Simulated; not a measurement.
# The cost of calculations on TiHO

TiHO has 3 atoms, and is taken here as neutral and with spin multiplicity 6, which need not be its ground state. A run at the CCSDT(Q)/def2-TZVPP level (109 basis functions) took 2.5 min, on one NVIDIA H100 GPU and 2 threads of an AMD EPYC 7R13 (Zen 3). Every run below took under five minutes.

Neighbour distances: Ti–O 1.70 Å, Ti–H 1.85 Å. Single points, run with an electronic-structure code.

| Method | Basis | Energy (hartree) | Correlation energy (hartree) | Dipole (D) | Wall time | Hardware | Notes |
| --- | --- | --- | --- | --- | --- | --- | --- |
| LDA | def2-SVP (50 functions) | −922.23115 | – | – | 13 s | 1 thread, Arm Neoverse V1 | unrestricted |
| PBE | def2-SVP (50 functions) | −924.53500 | – | – | 63 s | 1 thread, Arm Neoverse V1 | unrestricted |
| r²SCAN | def2-SVP (50 functions) | −924.78188 | – | 2.57 | 2.0 min | 1 thread, Arm Neoverse V1 | unrestricted; also forces |
| HF | def2-SVP (50 functions) | −923.50391 | – | – | 4.2 s | 1 thread, Arm Neoverse V1 | unrestricted |
| B3LYP | def2-SVP (50 functions) | −924.85599 | – | – | 19 s | 1 thread, Arm Neoverse V1 | unrestricted |
| PBE0 | def2-SVP (50 functions) | −924.56045 | – | 3.26 | 23 s | 1 thread, Arm Neoverse V1 | unrestricted; also forces |
| ωB97M-V | def2-SVP (50 functions) | −924.74295 | – | 3.56 | 2.0 min | 1 thread, Arm Neoverse V1 | unrestricted; also forces |
| B2PLYP | def2-SVP (50 functions) | −924.50939 | – | – | 27 s | 1 thread, Arm Neoverse V1 | 10 frozen orbitals; unrestricted |
| MP2 | def2-SVP (50 functions) | −923.83454 | −0.33636 | – | 23 s | 1 thread, Arm Neoverse V1 | 6 frozen orbitals; restricted open-shell; also forces |
| RPA@PBE | def2-SVP (50 functions) | −923.84405 | −0.39222 | – | 45 s | 1 thread, Arm Neoverse V1 | 10 frozen orbitals; unrestricted |
| CCSD(T) | def2-SVP (50 functions) | −923.87504 | −0.37113 | – | 2.6 min | 1 thread, Arm Neoverse V1 | 6 frozen orbitals; unrestricted |
| CCSDT(Q) | def2-SVP (50 functions) | −923.71392 | −0.21001 | – | 3.1 min | 1 thread, Arm Neoverse V1 | 10 frozen orbitals; unrestricted |
| CCSDT(Q) | def2-TZVPP (109 functions) | −923.99764 | −0.28635 | – | 2.5 min | 1 × NVIDIA H100 + 2 threads, AMD EPYC 7R13 (Zen 3) | 10 frozen orbitals; restricted open-shell |

No ratio to PBE/def2-SVP is drawn for the higher levels, because of different hardware or settings or searches for a lower state. The T1 diagnostic reaches 0.062, so coupled cluster is less dependable here than usual.

The CCSDT(Q)/def2-TZVPP run was launched with `dft run in.yaml --threads 2 --pin off --events-out ev --progress --plain --max-ram 24576MiB --backend cuda --devices 0, --max-vram 18GiB`.

Times are wall-clock times, each measured once on a shared host, where other jobs can slow it. Other jobs may have used the GPU too. The times of the program are those of a development build of December 2026. Unless noted, its times include a search for a lower state from other starts. Results belong to these settings; their convergence is not shown here.
